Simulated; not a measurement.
The cost of calculations on GePNH6O

GePNH6O (SMILES P.[H][O+]=[Ge-][NH2]) has 10 atoms, and is taken here as neutral and with spin multiplicity 1. A run at the r²SCAN-D4/def2-SVP level (108 basis functions) took 2.3 s, on 2 threads of an Arm Neoverse V1. Every run below took under ten seconds.

Neighbour distances include: Ge–O 1.78 Å, Ge–N 1.83 Å, P–H 1.38 to 1.39 Å, O–H 0.95 Å. No bond of normal length joins GeNH3O and PH3, which come within 3.05 Å. Single points, run with an electronic-structure code. Each run used 2 threads of an Arm Neoverse V1.

Method     Basis                     Energy (hartree)  Wall time  Notes
r²SCAN-D4  def2-SVP (108 functions)  −2551.38344       2.3 s      no search from other starts
HF         STO-3G (43 functions)     −2519.71184       0.24 s

No cost ratio is given, since the runs differ in settings.

The r²SCAN-D4/def2-SVP run was launched with:
    dft run input.yaml --threads 2 --pin off --max-ram 4350MiB --events-out events.jsonl --progress --plain --runs-dir runs

Each time is the wall time of a single run on a shared host, where other jobs can slow it. The times of the program are those of a development build of December 2026. Unless noted, its times include a search for a lower state from other starts. Results belong to these settings; their convergence is not shown here.
